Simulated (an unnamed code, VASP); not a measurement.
# The cost of calculations on Hf2CS2

The system is a slab of composition Hf2CS2. A run at the HSE06 level (5 atoms, 6×6×1 k mesh) took 88 s in the unnamed code, on 4 threads of an Arm Neoverse V2.

Cell: 5 atoms, edges of 3.447, 3.447 and 35.310 Å, angles of 90°, 90° and 120°. Single points with forces and stress, computed with the unnamed code. Settings: no spin polarisation.

| Method | Basis | k mesh | Gap (eV) | Largest force (eV/Å) | Wall time | Hardware | Notes |
| --- | --- | --- | --- | --- | --- | --- | --- |
| PBE | PAW, 420 eV | 12×12×1 | none | 0.344 | 8.7 s | 4 threads, Intel Xeon at 2.8 GHz (Skylake/Cascade Lake) | also bands on a path |
| PBEsol | PAW, 420 eV | 6×6×1 | none | 0.303 | 3.1 s | 4 threads, Arm Neoverse V2 | also fields on a grid |
| r²SCAN | PAW, 500 eV | 12×12×1 | none | 0.002 | 17 s | 4 threads, Intel Xeon at 2.8 GHz (Skylake/Cascade Lake) | also bands on a path |
| HSE06 | PAW, 420 eV | 6×6×1 | none | 0.068 | 88 s | 4 threads, Arm Neoverse V2 | also fields on a grid |
| PBE0 | PAW, 420 eV | 6×6×1 | none | 0.064 | 3.0 min | 4 threads, Intel Xeon at 2.8 GHz (Skylake/Cascade Lake) |  |

At the same numerical settings on the same kind of machine, HSE06 took about 29 times as long as PBEsol. No ratio to PBEsol is drawn for r²SCAN or PBE0, since the runs differ in hardware and settings.

The cell is the same as above. Single points with forces and stress, computed with VASP 6.6.1. Settings: no spin polarisation.

| Method | Basis | k mesh | Gap (eV) | Largest force (eV/Å) | Hardware | Notes |
| --- | --- | --- | --- | --- | --- | --- |
| PBE | PAW (C, Hf_pv, S), 520 eV | 12×12×1 | none | 0.288 | 1 MPI rank, Intel Xeon | also fields on a grid |
| r²SCAN | PAW (C, Hf_pv, S), 580 eV | 12×12×1 | none | 0.098 | 1 MPI rank, AMD EPYC (Zen 5) |  |
| PBE0 | PAW (C, Hf_pv, S), 520 eV | 6×6×1 | none | 0.097 | 4 MPI ranks, Intel Xeon Platinum 8375C (Ice Lake) |  |

Another structure of this composition, at the start: 5 atoms, edges of 3.439, 3.439 and 33.200 Å, angles of 90°, 90° and 120°. Relaxations of the atoms and part of the cell, run with the unnamed code. Settings: a 12×12×1 k mesh; no spin polarisation. Hardware for each run: 4 threads of an Intel Xeon at 2.8 GHz (Skylake/Cascade Lake).

| Method | Basis | Gap (eV) | Wall time |
| --- | --- | --- | --- |
| PBEsol | PAW, 420 eV | none | 35 s |
| r²SCAN | PAW, 500 eV | none | 74 s |

No cost ratio is given, since the runs differ in settings.

The HSE06 run was launched with `dft run input.yaml --threads 4 --pin off --max-ram 4608MiB --backend cpu --events-out ev --progress --plain --runs-dir out`.

Times are wall-clock times, each measured once on a shared host, where other jobs can slow it. The unnamed code was a development build of December 2026, and later builds may differ in speed. Results belong to these settings; their convergence is not shown here.
